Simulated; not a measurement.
# Timings for AlSnH3SO: HF and r²SCAN

AlSnH3SO has 7 atoms, and is taken here as neutral and with spin multiplicity 1. A run at the r²SCAN-D4/def2-SVP level (91 basis functions) needed 1.5 s, on 1 thread of an Intel Xeon 6975P-C (Granite Rapids). Every run below took under ten seconds.

Neighbour distances include: Sn–S 2.46 Å, Al–Sn 3.10 Å, Al–O 1.64 Å, Sn–H 1.93 Å. Single points, run with an electronic-structure code. Each run used 1 thread of an Intel Xeon 6975P-C (Granite Rapids).
- r²SCAN-D4 (def2-SVP, 91 functions; no search from other starts; core potential): 1.5 s; energy −931.69831 hartree
- HF (STO-3G, 53 functions): 0.48 s; energy −6670.97410 hartree

No ratio is drawn from the two times, since the runs differ in settings.

The r²SCAN-D4/def2-SVP run was launched with `dft run input.yaml --threads 1 --pin off --max-ram 2610MiB --events-out events.jsonl --progress --plain --runs-dir runs`.

Each time is the wall time of a single run on a shared host, where other jobs can slow it. The program was a development build of December 2026, and later builds may differ in speed. Unless noted, its times include a search for a lower state from other starts. Results belong to these settings; their convergence is not shown here.
